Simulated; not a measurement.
What PBE and B3LYP cost for SnSiNH4

SnSiNH4 has 7 atoms, and is taken here with a charge of +1 and with spin multiplicity 1. A geometry optimisation at the B3LYP/def2-SVPD level (108 basis functions) finished in 18 s, on 2 threads of an AMD EPYC 9R45 (Zen 5). Every run below took under a minute.

Neighbour distances at the start: Sn–Si 2.61 Å, Si–N 1.57 Å, Sn–H 1.67 Å, Si–H 1.44 Å. Geometry optimisation, computed with an electronic-structure code. Settings: def2-SVPD (108 functions); core potential. B3LYP took 18 s on 2 threads of an AMD EPYC 9R45 (Zen 5). Result: energy −560.57827 hartree.

Neighbour distances at the start: Sn–Si 2.73 Å, Si–N 1.52 Å, Sn–H 1.69 Å, Si–H 1.42 Å. Geometry optimisation, run with an electronic-structure code. Settings: def2-SVP (78 functions); core potential. PBE-D4 took 25 s on 2 threads of an Arm Neoverse V2. Result: energy −560.26423 hartree.

The B3LYP/def2-SVPD run was launched with:
    dft run input.yaml --threads 2 --pin off --max-ram 3072MiB --backend cpu --events-out ev --progress --plain --runs-dir out

Times are wall-clock times, each measured once on a host shared with other jobs, which makes it rough. The times of the program are those of a development build of December 2026. Unless noted, its times include a search for a lower state from other starts. The results hold for the settings shown, and need not be converged.
